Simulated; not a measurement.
# CB2ClF: results and run times by method

CB2ClF (SMILES FB1B=C1Cl) has 5 atoms, and is taken here as neutral and with spin multiplicity 1. A run at the CCSD(T)/def2-TZVP level (161 basis functions) needed 15 s, on 1 thread of an Intel Xeon 6975P-C (Granite Rapids).

Neighbour distances: C–Cl 1.67 Å, B–F 1.30 Å, B–C 1.39 to 1.62 Å, B–B 1.54 Å. Single points, computed with an electronic-structure code. Each one ran with 1 thread of an Intel Xeon 6975P-C (Granite Rapids).

| Method | Basis | Energy (hartree) | Correlation energy (hartree) | HOMO–LUMO gap (eV) | Dipole (D) | Wall time | Notes |
| --- | --- | --- | --- | --- | --- | --- | --- |
| PBE0 | def2-TZVPD (197 functions) | −647.51077 | – | 5.15 | 0.43 | 4.5 s | also forces |
| CCSD(T) | def2-TZVP (161 functions) | −647.01158 | −0.83198 | – | – | 15 s | 9 frozen orbitals |

No cost ratio is given, since the runs differ in settings.

Another geometry was used too. Neighbour distances: C–Cl 1.68 Å, B–F 1.31 Å, B–C 1.39 to 1.61 Å, B–B 1.51 Å. Single point, computed with an electronic-structure code. Settings: def2-SVP (74 functions); no search from other starts. r²SCAN-D4 took 0.76 s on 1 thread of an Intel Xeon 6975P-C (Granite Rapids). Result: energy −647.36810 hartree, HOMO–LUMO gap 3.45 eV.

The CCSD(T)/def2-TZVP run was launched with `dft run input.yaml --threads 1 --pin off --max-ram 2610MiB --events-out events.jsonl --progress --plain --runs-dir runs`.

Times are wall-clock times, each measured once on a host shared with other jobs, which makes it rough. The program was a development build of December 2026, and later builds may differ in speed. Unless noted, its times include a search for a lower state from other starts. Results belong to these settings; their convergence is not shown here.
